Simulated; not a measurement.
# C6H9: results and run times by method

C6H9 (SMILES CC1=C[CH+]CC1) has 15 atoms, and is taken here with a charge of +1 and with spin multiplicity 1. A run at the CCSD(T)/def2-SVP level (129 basis functions) needed 29 s, on 2 threads of an Intel Xeon at 2.7 GHz. Every run below took under a minute.

Neighbour distances: C–C 1.38 to 1.53 Å, C–H 1.09 to 1.11 Å. Single points, computed with an electronic-structure code. Each run used 2 threads of an Intel Xeon at 2.7 GHz.

| Method | Basis | Energy (hartree) | Correlation energy (hartree) | Wall time | Notes |
| --- | --- | --- | --- | --- | --- |
| MP2 | def2-TZVPP (312 functions) | −233.22934 | −0.95186 | 17 s | 6 frozen orbitals |
| CCSD(T) | def2-SVP (129 functions) | −232.90336 | −0.88016 | 29 s | 6 frozen orbitals |

No ratio is drawn from the two times, since the runs differ in settings.

Another geometry was used too. Neighbour distances: C–C 1.37 to 1.53 Å, C–H 1.08 to 1.10 Å. Single point, run with an electronic-structure code. Settings: def2-SVP (129 functions); no search from other starts. r²SCAN-D4 took 3.3 s on 2 threads of an Intel Xeon at 2.7 GHz. Result: energy −233.45476 hartree.

The CCSD(T)/def2-SVP run was launched with `dft run input.yaml --threads 2 --pin off --max-ram 4350MiB --events-out events.jsonl --progress --plain --runs-dir runs`.

Each time is the wall time of a single run on a shared host, where other jobs can slow it. The times of the program are those of a development build of December 2026. Unless noted, its times include a search for a lower state from other starts. The results hold for the settings shown, and need not be converged.
